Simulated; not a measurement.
# B2GeH4Cl2: results and run times by method

B2GeH4Cl2 (SMILES ClB[BH2-][GeH+][Cl]) has 9 atoms, and is taken here as neutral and with spin multiplicity 1. A run at the r²SCAN-D4/def2-SVP level (116 basis functions) needed 2.3 s, on 2 threads of an Intel Xeon Platinum 8488C (Sapphire Rapids). Every run below took under ten seconds.

Neighbour distances include: Ge–Cl 2.13 Å, B–Ge 2.16 Å, B–Cl 1.70 Å, B–B 1.68 Å. Single points, run with an electronic-structure code. Each one ran with 2 threads of an Intel Xeon Platinum 8488C (Sapphire Rapids).
- r²SCAN-D4 (def2-SVP, 116 functions; no search from other starts): 2.3 s; energy −3048.83872 hartree, HOMO–LUMO gap 2.54 eV
- HF (STO-3G, 50 functions): 0.32 s; energy −3012.00353 hartree

No cost ratio is given, since the runs differ in settings.

The r²SCAN-D4/def2-SVP run was launched with `dft run input.yaml --threads 2 --pin off --max-ram 4350MiB --events-out events.jsonl --progress --plain --runs-dir runs`.

Each time is the wall time of a single run on a shared host, where other jobs can slow it. The times of the program are those of a development build of December 2026. Unless noted, its times include a search for a lower state from other starts. Results belong to these settings; their convergence is not shown here.
